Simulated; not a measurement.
What PBE and r²SCAN cost for VMnRu2

The system is a crystal of composition VMnRu2. A relaxation of cell and atoms at the r²SCAN level (4 atoms, 14×14×14 k mesh) took 5.6 min, on 1 thread of an Arm Neoverse V2.

Starting cell: 4 atoms, space group Fm-3m, edges of 4.241 Å, angles of 60°, 13.48 Å³ per atom. Relaxations of cell and atoms, run with an electronic-structure code. Further output: populations. Settings: a 14×14×14 k mesh; spin-polarised. Each one ran with 1 thread of an Arm Neoverse V2.

Method  Basis        Relaxed volume (Å³/atom)  Gap (eV)  Net moment (μB)  Wall time
PBE     PAW, 420 eV  13.53                     none      3.95             94 s
r²SCAN  PAW, 500 eV  13.42                     none      4.07             5.6 min

No cost ratio is given, since the runs differ in settings.

The r²SCAN run was launched with:
    dft run input.yaml --threads 1 --pin off --max-ram 2560MiB --backend cpu --events-out ev --progress --plain --runs-dir out

Times are wall-clock times, each measured once on a host shared with other jobs, which makes it rough. The times of the program are those of a development build of December 2026. With spin, its times can include a search for a lower state. Some runs may not have reached the lowest state. Results belong to these settings; their convergence is not shown here.
